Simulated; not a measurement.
# The cost of calculations on C3H9Cl3InP

C3H9Cl3InP has 17 atoms, and is taken here as neutral and with spin multiplicity 3, which need not be its ground state. A run at the PBE0-D4/def2-TZVP level (345 basis functions) finished in 2.2 min, on 4 threads of an Intel Xeon at 2.5 GHz. Every run below took under five minutes.

Neighbour distances: In–Cl 2.36 to 2.37 Å, In–P 2.58 Å, C–P 1.82 Å, C–H 1.10 Å. Single points, run with an electronic-structure code. Settings: def2-TZVP (345 functions); unrestricted; no search from other starts; core potential. Each one ran with 4 threads of an Intel Xeon at 2.5 GHz.

| Method | Energy (hartree) | Wall time | Notes |
| --- | --- | --- | --- |
| PBE-D4 | −2031.09026 | 97 s | started from an earlier run |
| r²SCAN-D4 | −2031.84707 | 2.7 min | started from an earlier run |
| PBE0-D4 | −2031.23409 | 2.2 min |  |

No ratio to PBE-D4 is drawn for r²SCAN-D4 or PBE0-D4, because of different settings or a start from an earlier run.

The PBE0-D4 run was launched with `dft run in.yaml --threads 4 --pin off --events-out ev --progress --plain --max-ram 4787MiB`.

Each time is the wall time of a single run on a host shared with other jobs, which makes it rough. The times of the program are those of a development build of December 2026. Results belong to these settings; their convergence is not shown here.
